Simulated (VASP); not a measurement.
# Al25N24Br at 2 levels of theory: results, times and hardware

The system is a slab of composition Al25N24Br. A run at the HSE06 level (50 atoms, 1×1×1 k mesh) finished in 20 min in VASP, on one NVIDIA H100 GPU and 4 MPI ranks on an AMD EPYC 7R13 (Zen 3).

Cell: 50 atoms, edges of 15.569, 15.569 and 15.000 Å, angles of 90°, 90° and 120°. Single points with forces and stress, run with VASP 6.6.1. Settings: plane waves to 520 eV with PAW (Al, Br, N); a 1×1×1 k mesh; no spin polarisation.

| Method | Gap (eV) | Largest force (eV/Å) | Wall time | Hardware | Notes |
| --- | --- | --- | --- | --- | --- |
| PBEsol | 2.73 | 0.026 | 20 min | 1 MPI rank, AMD EPYC (Zen 5) |  |
| HSE06 | 3.58 | 0.253 | 20 min | 1 × NVIDIA H100 + 4 MPI ranks, AMD EPYC 7R13 (Zen 3) | PRECFOCK = Fast; also fields on a grid |

No ratio is drawn from the two times, since the runs differ in hardware and settings. The gap is 0.85 eV wider with HSE06 than with PBEsol. The time of HSE06 includes a first step with PBE, which took 2.5 min.

Each step of the HSE06 run was launched with `mpirun -np 4 vasp_gam > vasp.out`.

Each time is the wall time of a single run on a host shared with other jobs, which makes it rough. Other jobs may have used the GPU too. Gaps lie between the cell's highest filled and lowest empty level on the k mesh. The results hold for the settings shown, and need not be converged.
